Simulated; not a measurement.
# How long does PBE0 take for CF5MoNO?

CF5MoNO has 9 atoms, and is taken here with a charge of +1 and with spin multiplicity 2. A run at the PBE0-D4/def2-TZVP level (288 basis functions) needed 23 s, on one NVIDIA H100 GPU and 2 threads of an AMD EPYC 7R13 (Zen 3).

Neighbour distances: Mo–F 1.85 Å, Mo–N 1.93 Å, C–O 1.17 Å, C–N 1.22 Å. Single points, computed with an electronic-structure code. Settings: def2-TZVP (288 functions); unrestricted; no search from other starts; core potential. Each one ran with one NVIDIA H100 GPU and 2 threads of an AMD EPYC 7R13 (Zen 3).

| Method | Energy (hartree) | Wall time | Notes |
| --- | --- | --- | --- |
| PBE-D4 | −735.01150 | 17 s | started from an earlier run |
| LC-ωPBE | −735.15183 | 16 s | started from an earlier run |
| PBE0-D4 | −734.87871 | 23 s |  |

No ratio to PBE-D4 is drawn for LC-ωPBE or PBE0-D4, because of different settings or a start from an earlier run.

The PBE0-D4 run was launched with `dft run in.yaml --threads 2 --pin off --events-out ev --progress --plain --max-ram 32768MiB --backend cuda --devices 0, --max-vram 18GiB`.

Each time is the wall time of a single run on a shared host, where other jobs can slow it. Other jobs may have used the GPU too. The program was a development build of December 2026, and later builds may differ in speed. The results hold for the settings shown, and need not be converged.
